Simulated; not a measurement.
# Timings for SiPH2O: HF and r²SCAN

SiPH2O (SMILES O=[SiH][PH]) has 5 atoms, and is taken here as neutral and with spin multiplicity 2. A run at the r²SCAN-D4/def2-SVP level (60 basis functions) finished in 1.6 s, on 2 threads of an Intel Xeon at 2.7 GHz. Every run below took under ten seconds.

Neighbour distances: Si–P 2.23 Å, Si–O 1.51 Å, P–H 1.40 Å, Si–H 1.46 Å. Single points, run with an electronic-structure code. Settings: unrestricted. Each one ran with 2 threads of an Intel Xeon at 2.7 GHz.
- r²SCAN-D4 (def2-SVP, 60 functions; no search from other starts): 1.6 s; energy −706.87995 hartree
- HF (STO-3G, 25 functions): 0.64 s; energy −697.43697 hartree

No cost ratio is given, since the runs differ in settings. ⟨S²⟩ of the unrestricted determinant reaches 1.29, against 0.75 for a pure spin state.

The r²SCAN-D4/def2-SVP run was launched with `dft run input.yaml --threads 2 --pin off --max-ram 4350MiB --events-out events.jsonl --progress --plain --runs-dir runs`.

Times are wall-clock times, each measured once on a shared host, where other jobs can slow it. The program was a development build of December 2026, and later builds may differ in speed. Unless noted, its times include a search for a lower state from other starts. The results hold for the settings shown, and need not be converged.
